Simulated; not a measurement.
# Timings for V2C: PBE and r²SCAN

The system is a crystal of composition V2C. A relaxation of cell and atoms at the r²SCAN level (3 atoms, 18×18×10 k mesh) took 1.8 min, on 1 thread of an Arm Neoverse V1. Every run below took under five minutes.

Starting cell: 3 atoms, space group P-3m1, edges of 2.883, 2.883 and 4.501 Å, angles of 90°, 90° and 120°, 10.80 Å³ per atom. Relaxations of cell and atoms, run with an electronic-structure code. Settings: an 18×18×10 k mesh; no spin polarisation. Each one ran with 1 thread of an Arm Neoverse V1.

| Method | Basis | Relaxed volume (Å³/atom) | Gap (eV) | Wall time |
| --- | --- | --- | --- | --- |
| PBE | PAW, 420 eV | 10.89 | none | 59 s |
| r²SCAN | PAW, 500 eV | 10.75 | none | 1.8 min |

No ratio is drawn from the two times, since the runs differ in settings.

The r²SCAN run was launched with `dft run input.yaml --threads 1 --pin off --max-ram 2560MiB --backend cpu --events-out ev --progress --plain --runs-dir out`.

Times are wall-clock times, each measured once on a shared host, where other jobs can slow it. The program was a development build of December 2026, and later builds may differ in speed. Results belong to these settings; their convergence is not shown here.
